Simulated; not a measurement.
W18AsS35 at 3 levels of theory: results, times and hardware

The system is a supercell of composition W18AsS35. A run at the HSE06 level (54 atoms, 1×1×1 shifted k mesh) took 75 s, on one NVIDIA H100 GPU and 2 threads of an AMD EPYC 7R13 (Zen 3), building on an earlier run. Every run below took under five minutes.

Cell: 54 atoms, edges of 9.381, 9.381 and 12.165 Å, angles of 90°, 90° and 120°, 17.17 Å³ per atom. Single points with forces, run with an electronic-structure code. Settings: a 1×1×1 shifted k mesh; spin-polarised; total moment held. Each run used one NVIDIA H100 GPU and 2 threads of an AMD EPYC 7R13 (Zen 3).

Method  Basis                         Gap (eV)  Largest force (eV/Å)  Net moment (μB)  Wall time  Notes
PBE     PAW (an earlier set), 550 eV  0.08      0.028                 1.00             5.8 s
r²SCAN  PAW (an earlier set), 500 eV  0.12      0.495                 1.00             13 s
HSE06   PAW (an earlier set), 420 eV  –         0.557                 –                75 s       started from an earlier run; also populations, field gradients and analysis of states

No ratio to PBE is drawn for r²SCAN or HSE06, since the runs differ in settings. At one k point in this cell, the results of HSE06 may be off.

Times are wall-clock times, each measured once on a host shared with other jobs, which makes it rough. Other jobs may have used the GPU too. The times of the program are those of a development build of December 2026. With spin, its times can include a search for a lower state. Gaps lie between the cell's highest filled and lowest empty level on the k mesh. The 1×1×1 mesh is coarse, and a denser one would cost more. The results hold for the settings shown, and need not be converged.
